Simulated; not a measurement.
# C6H15B: results and run times by method

C6H15B (SMILES CCB(CC)CC) has 22 atoms, and is taken here as neutral and with spin multiplicity 3, which need not be its ground state. A run at the B3LYP-D4/def2-TZVP level (307 basis functions) finished in 62 s, on 4 threads of an Arm Neoverse V1.

Neighbour distances: C–C 1.53 to 1.55 Å, B–C 1.57 to 1.58 Å, C–H 1.09 to 1.10 Å. Single point with forces, computed with an electronic-structure code. Settings: def2-TZVP (307 functions); unrestricted. B3LYP-D4 took 62 s on 4 threads of an Arm Neoverse V1. Result: energy −262.46741 hartree, dipole 1.08 D.

Another geometry was used too. Neighbour distances: C–C 1.52 to 1.54 Å, B–C 1.57 Å, C–H 1.09 to 1.11 Å. Single point with forces, run with an electronic-structure code. Settings: 3-21G (93 functions); unrestricted. PBE0-D3(BJ) took 83 s on 1 thread of an Arm Neoverse N1. Result: energy −260.58965 hartree, dipole 1.08 D.

The B3LYP-D4/def2-TZVP run was launched with `dft run input.yaml --threads 4 --pin off --max-ram 11264MiB --backend cpu --events-out ev --progress --plain --runs-dir out`.

Each time is the wall time of a single run on a host shared with other jobs, which makes it rough. The times of the program are those of a development build of December 2026. Unless noted, its times include a search for a lower state from other starts. The results hold for the settings shown, and need not be converged.
